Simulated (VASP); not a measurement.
# The cost of calculations on PdGe2

The system is a crystal of composition PdGe2. A run at the HSE06 level (3 atoms, 4×4×3 k mesh) needed 27 min in VASP, with 1 MPI rank on an AMD EPYC (Zen 5).

Cell: 3 atoms, space group P6/mmm, edges of 3.660, 3.660 and 3.882 Å, angles of 90°, 90° and 120°, 15.01 Å³ per atom. Single points with forces and stress, run with VASP 6.6.1. Settings: no spin polarisation. Hardware for each run: 1 MPI rank on an AMD EPYC (Zen 5).

| Method | Basis | k mesh | Gap (eV) | Pressure (GPa) | Largest force (eV/Å) | Wall time |
| --- | --- | --- | --- | --- | --- | --- |
| PBE | PAW (Ge_d, Pd), 500 eV | 11×11×9 | none | 44.2 | 0.007 | 1.9 min |
| HSE06 | PAW (Ge_d, Pd), 410 eV | 4×4×3 | none | 41.6 | 0.007 | 27 min |

No ratio is drawn from the two times, since the runs differ in settings. The time of HSE06 includes a first step with PBE, which took 9.0 s.

Each step of the HSE06 run was launched with `mpirun -np 1 vasp_std > vasp.out`.

Times are wall-clock times, each measured once on a shared host, where other jobs can slow it. The 4×4×3 mesh is coarse, and a denser one would cost more. Results belong to these settings; their convergence is not shown here.
